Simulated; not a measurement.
# ScSiH4O2F at 12 levels of theory: results, times and hardware

ScSiH4O2F (SMILES [OH][Sc]([F])[O][SiH3]) has 9 atoms, and is taken here as neutral and with spin multiplicity 1. A run at the CCSD(T)/def2-TZVPP level (255 basis functions) took 4.4 min, on 4 threads of an Arm Neoverse V1. Every run below took under five minutes.

Neighbour distances include: Sc–F 1.85 Å, Sc–O 1.86 to 1.89 Å, Si–O 1.63 Å, Si–H 1.49 Å. Single points, computed with an electronic-structure code. Each run used 4 threads of an Arm Neoverse V1.

| Method | Basis | Energy (hartree) | Correlation energy (hartree) | HOMO–LUMO gap (eV) | Dipole (D) | Wall time | Notes |
| --- | --- | --- | --- | --- | --- | --- | --- |
| LDA | def2-TZVPP (255 functions) | −1298.45539 | – | 4.04 | – | 1.5 s |  |
| revPBE-D4 | def2-TZVPP (255 functions) | −1303.04977 | – | 4.20 | – | 2.5 s |  |
| B97M-V | def2-TZVPP (255 functions) | −1302.93084 | – | 4.70 | – | 11 s |  |
| r²SCAN-D4 | def2-TZVPP (255 functions) | −1303.11358 | – | 4.82 | 2.15 | 6.0 s | also forces |
| HF | def2-TZVPD (247 functions) | −1300.59506 | – | – | 2.16 | 4.1 s | also forces |
| HSE06-D4 | def2-TZVPP (255 functions) | −1302.68723 | – | 5.72 | – | 4.2 s |  |
| PBE0-D4 | def2-TZVPP (255 functions) | −1302.71358 | – | 6.49 | – | 3.6 s |  |
| r²SCAN0-D4 | def2-TZVPP (255 functions) | −1303.05371 | – | 6.97 | – | 6.5 s |  |
| B2PLYP | def2-TZVPP (255 functions) | −1302.86152 | – | – | – | 7.0 s | 13 frozen orbitals |
| MP2 | def2-QZVPP (454 functions) | −1301.90359 | −1.27067 | – | – | 20 s | 13 frozen orbitals |
| RPA@PBE | def2-TZVPP (255 functions) | −1302.30864 | −1.81710 | – | – | 8.5 s | 13 frozen orbitals |
| CCSD(T) | def2-TZVPP (255 functions) | −1301.82180 | −1.22400 | – | – | 4.4 min | 13 frozen orbitals |

On like hardware and at like settings, B2PLYP/def2-TZVPP took about 4.7 times as long as LDA/def2-TZVPP, RPA@PBE/def2-TZVPP about 5.7 times and CCSD(T)/def2-TZVPP about 180 times. No ratio to LDA/def2-TZVPP is drawn for r²SCAN-D4/def2-TZVPP or MP2/def2-QZVPP, since the runs differ in settings.

The CCSD(T)/def2-TZVPP run was launched with `dft run in.yaml --threads 4 --pin off --events-out ev --progress --plain --max-ram 10444MiB`.

Each time is the wall time of a single run on a host shared with other jobs, which makes it rough. The times of the program are those of a development build of December 2026. Unless noted, its times include a search for a lower state from other starts. The results hold for the settings shown, and need not be converged.
